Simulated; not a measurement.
# CH7AlBFSi at 8 levels of theory: results, times and hardware

CH7AlBFSi has 12 atoms, and is taken here as neutral and with spin multiplicity 1. A run at the CCSD(T)/def2-TZVPP level (275 basis functions) took 3.1 min, on 4 threads of an Arm Neoverse V1.

Neighbour distances include: Al–Si 2.75 Å, Al–F 1.65 Å, Si–C 1.86 Å, B–Si 1.86 Å. Single points, run with an electronic-structure code. Hardware for each run: 4 threads of an Arm Neoverse V1.

| Method | Basis | Energy (hartree) | Correlation energy (hartree) | HOMO–LUMO gap (eV) | Dipole (D) | Wall time | Notes |
| --- | --- | --- | --- | --- | --- | --- | --- |
| PBE-D4 | def2-TZVPP (275 functions) | −698.59043 | – | 3.25 | 3.13 | 3.0 s | also forces |
| r²SCAN-D4 | def2-TZVPP (275 functions) | −698.93567 | – | 3.60 | 3.16 | 5.5 s | also forces |
| B3LYP-D4 | def2-TZVPP (275 functions) | −699.13932 | – | 4.65 | 3.23 | 6.0 s | also forces |
| PBE0-D4 | def2-TZVPP (275 functions) | −698.65651 | – | 4.98 | – | 3.8 s |  |
| ωB97X-V | def2-TZVPP (275 functions) | −698.93058 | – | 9.11 | – | 10 s |  |
| B2PLYP | def2-TZVPP (275 functions) | −698.70843 | – | – | – | 7.0 s | 13 frozen orbitals |
| MP2 | def2-QZVPP (521 functions) | −697.87559 | −0.81074 | – | – | 28 s | 13 frozen orbitals |
| CCSD(T) | def2-TZVPP (275 functions) | −697.87487 | −0.83427 | – | – | 3.1 min | 13 frozen orbitals |

With matching settings and hardware, r²SCAN-D4/def2-TZVPP took about 1.8 times as long as PBE-D4/def2-TZVPP, and B3LYP-D4/def2-TZVPP about 2.0 times. No ratio to PBE-D4/def2-TZVPP is drawn for the other higher levels, since the runs differ in settings.

The CCSD(T)/def2-TZVPP run was launched with `dft run in.yaml --threads 4 --pin off --events-out ev --progress --plain --max-ram 10444MiB`.

Each time is the wall time of a single run on a shared host, where other jobs can slow it. The program was a development build of December 2026, and later builds may differ in speed. Unless noted, its times include a search for a lower state from other starts. The results hold for the settings shown, and need not be converged.
